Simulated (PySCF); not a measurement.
# C5H8GeN2 at 2 levels of theory: results, times and hardware

C5H8GeN2 (SMILES C#CC[N](C)[GeH2][C]#N) has 16 atoms, and is taken here as neutral and with spin multiplicity 1. An NMR calculation at the PBE0/pcSseg-1 level (200 basis functions) needed 31 s in PySCF, on 1 thread of an Arm Neoverse V1. Every run below took under a minute.

Neighbour distances include: Ge–N 1.82 Å, Ge–C 1.92 Å, C–N 1.14 to 1.46 Å, C–C 1.20 to 1.45 Å. NMR calculations with field gradients, computed with PySCF 2.14.0 (with in-house routines). Settings: density fitting. Each run used 1 thread of an Arm Neoverse V1.

| Method | Basis | Mean C shielding (ppm) | Mean H shielding (ppm) | HOMO–LUMO gap (eV) | Wall time |
| --- | --- | --- | --- | --- | --- |
| B97-2 | cc-pVDZ (165 functions) | 126.6 | 28.47 | 6.26 | 44 s |
| PBE0 | pcSseg-1 (200 functions) | 109.1 | 28.25 | 6.48 | 31 s |

No cost ratio is given, since the runs differ in settings.

Each time is the wall time of a single run on a shared host, where other jobs can slow it. The results hold for the settings shown, and need not be converged.
